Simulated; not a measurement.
# What HF and r²SCAN cost for C2H4AlBeF

C2H4AlBeF has 9 atoms, and is taken here as neutral and with spin multiplicity 1. A run at the r²SCAN-D4/def2-SVP level (89 basis functions) needed 2.4 s, on 1 thread of an Arm Neoverse V1. Every run below took under ten seconds.

Neighbour distances include: Al–F 1.65 Å, Al–C 2.05 Å, Be–Al 2.37 Å, C–C 1.22 Å. Single points, computed with an electronic-structure code. Hardware for each run: 1 thread of an Arm Neoverse V1.

| Method | Basis | Energy (hartree) | Wall time | Notes |
| --- | --- | --- | --- | --- |
| r²SCAN-D4 | def2-SVP (89 functions) | −435.28312 | 2.4 s | no search from other starts |
| HF | STO-3G (33 functions) | −428.59637 | 0.20 s |  |

No cost ratio is given, since the runs differ in settings.

The r²SCAN-D4/def2-SVP run was launched with `dft run input.yaml --threads 1 --pin off --max-ram 2610MiB --events-out events.jsonl --progress --plain --runs-dir runs`.

Each time is the wall time of a single run on a shared host, where other jobs can slow it. The times of the program are those of a development build of December 2026. Unless noted, its times include a search for a lower state from other starts. Results belong to these settings; their convergence is not shown here.
